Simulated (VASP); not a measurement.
# The cost of calculations on FePb

The system is a periodic cell of composition FePb. A run at the r²SCAN level (2 atoms, 2×2×2 shifted k mesh) took 68 s in VASP, with 1 MPI rank on an Intel Xeon (Emerald Rapids). Every run below took under five minutes.

Cell: 2 atoms, edges of 4.411, 4.432 and 4.328 Å, angles of 58.5°, 59.6° and 60.3°, 29.55 Å³ per atom. Single points with forces and stress, run with VASP 6.6.1. Settings: a 2×2×2 shifted k mesh.
- PBE (plane waves to 600 eV with PAW (Fe, Pb_d); spin-polarised; also populations): 22 s with 1 MPI rank on an Intel Xeon; no gap, pressure 5.4 GPa, largest force 4.834 eV/Å, net moment 2.25 μB
- r²SCAN (plane waves to 660 eV with PAW (Fe, Pb_d); no spin polarisation): 68 s with 1 MPI rank on an Intel Xeon (Emerald Rapids); pressure −0.1 GPa, largest force 4.635 eV/Å

No cost ratio is given, since the runs differ in hardware and settings. The forces show that the atoms are well away from equilibrium. The time of r²SCAN includes a first step with PBE, which took 14 s.

Each step of the r²SCAN run was launched with `mpirun -np 1 vasp_std > vasp.out`.

Times are wall-clock times, each measured once on a host shared with other jobs, which makes it rough. The 2×2×2 mesh is coarse, and a denser one would cost more. Results belong to these settings; their convergence is not shown here.
